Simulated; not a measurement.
# How long does r²SCAN take for CH4GeSe?

CH4GeSe (SMILES [CH2]1[GeH]=[SeH]1) has 7 atoms, and is taken here as neutral and with spin multiplicity 1. A run at the r²SCAN-D4/def2-SVP level (98 basis functions) finished in 1.6 s, on 2 threads of an Intel Xeon at 2.7 GHz. Every run below took under ten seconds.

Neighbour distances include: Ge–Se 2.49 Å, C–Se 1.97 Å, Ge–C 2.03 Å, Se–H 1.46 Å. Single points, computed with an electronic-structure code. Each one ran with 2 threads of an Intel Xeon at 2.7 GHz.
- r²SCAN-D4 (def2-SVP, 98 functions; no search from other starts): 1.6 s; energy −4518.41200 hartree
- HF (STO-3G, 45 functions): 0.43 s; energy −4464.97904 hartree

No cost ratio is given, since the runs differ in settings.

The r²SCAN-D4/def2-SVP run was launched with `dft run input.yaml --threads 2 --pin off --max-ram 4350MiB --events-out events.jsonl --progress --plain --runs-dir runs`.

Each time is the wall time of a single run on a shared host, where other jobs can slow it. The times of the program are those of a development build of December 2026. Unless noted, its times include a search for a lower state from other starts. Results belong to these settings; their convergence is not shown here.
